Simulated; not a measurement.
# C6H7O2 at 3 levels of theory: results, times and hardware

C6H7O2 (SMILES Cc1ccc(O)c[o+]1) has 15 atoms, and is taken here with a charge of +1 and with spin multiplicity 1. A run at the CCSD(T)/def2-SVP level (147 basis functions) finished in 44 s, on 4 threads of an Arm Neoverse V1.

Neighbour distances: C–O 1.33 Å, C–C 1.39 to 1.48 Å, O–H 0.97 Å, C–H 1.09 to 1.10 Å. Single points, computed with an electronic-structure code. Each run used 4 threads of an Arm Neoverse V1.

| Method | Basis | Energy (hartree) | Correlation energy (hartree) | Wall time | Notes |
| --- | --- | --- | --- | --- | --- |
| MP2 | def2-TZVPP (346 functions) | −382.30257 | −1.40298 | 12 s | 8 frozen orbitals |
| CCSD(T) | def2-SVP (147 functions) | −381.69516 | −1.23407 | 44 s | 8 frozen orbitals |

No ratio is drawn from the two times, since the runs differ in settings.

Another geometry was used too. Neighbour distances: C–O 1.31 to 1.32 Å, C–C 1.37 to 1.48 Å, O–H 0.97 Å, C–H 1.08 to 1.09 Å. Single point, run with an electronic-structure code. Settings: def2-SVP (147 functions); no search from other starts. r²SCAN-D4 took 1.8 s on 4 threads of an Arm Neoverse V1. Result: energy −382.53233 hartree.

The CCSD(T)/def2-SVP run was launched with `dft run input.yaml --threads 4 --pin off --max-ram 7830MiB --events-out events.jsonl --progress --plain --runs-dir runs`.

Times are wall-clock times, each measured once on a shared host, where other jobs can slow it. The program was a development build of December 2026, and later builds may differ in speed. Unless noted, its times include a search for a lower state from other starts. Results belong to these settings; their convergence is not shown here.
